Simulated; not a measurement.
The cost of calculations on CH6NNaOSi

CH6NNaOSi has 11 atoms, and is taken here as neutral and with spin multiplicity 1. A run at the r²SCAN-D4/def2-SVP level (105 basis functions) finished in 2.1 s, on 2 threads of an Arm Neoverse V1. Every run below took under ten seconds.

Neighbour distances include: Na–Si 2.77 Å, Si–O 1.70 Å, Si–N 1.66 Å, Na–O 2.12 Å. Single points, run with an electronic-structure code. Each run used 2 threads of an Arm Neoverse V1.

Method     Basis                     Energy (hartree)  Wall time  Notes
r²SCAN-D4  def2-SVP (105 functions)  −623.11136        2.1 s      no search from other starts
HF         STO-3G (39 functions)     −613.96639        0.18 s

No ratio is drawn from the two times, since the runs differ in settings.

The r²SCAN-D4/def2-SVP run was launched with:
    dft run input.yaml --threads 2 --pin off --max-ram 4350MiB --events-out events.jsonl --progress --plain --runs-dir runs

Each time is the wall time of a single run on a host shared with other jobs, which makes it rough. The program was a development build of December 2026, and later builds may differ in speed. Unless noted, its times include a search for a lower state from other starts. The results hold for the settings shown, and need not be converged.
